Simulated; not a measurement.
# C3H10O2Si at 2 levels of theory: results, times and hardware

C3H10O2Si (SMILES CC(C)[SiH](O)O) has 16 atoms, and is taken here as neutral and with spin multiplicity 1. A run at the r²SCAN-D4/def2-SVP level (138 basis functions) took 9.7 s, on 2 threads of an Intel Xeon at 2.5 GHz (Skylake/Cascade Lake). Every run below took under ten seconds.

Neighbour distances include: Si–O 1.62 to 1.64 Å, Si–C 1.91 Å, C–C 1.53 Å, Si–H 1.46 Å. Single points, run with an electronic-structure code. Each one ran with 2 threads of an Intel Xeon at 2.5 GHz (Skylake/Cascade Lake).
- r²SCAN-D4 (def2-SVP, 138 functions; no search from other starts): 9.7 s; energy −559.90041 hartree
- HF (STO-3G, 44 functions): 1.6 s; energy −551.37479 hartree

No cost ratio is given, since the runs differ in settings.

The r²SCAN-D4/def2-SVP run was launched with `dft run input.yaml --threads 2 --pin off --max-ram 4350MiB --events-out events.jsonl --progress --plain --runs-dir runs`.

Each time is the wall time of a single run on a host shared with other jobs, which makes it rough. The times of the program are those of a development build of December 2026. Unless noted, its times include a search for a lower state from other starts. Results belong to these settings; their convergence is not shown here.
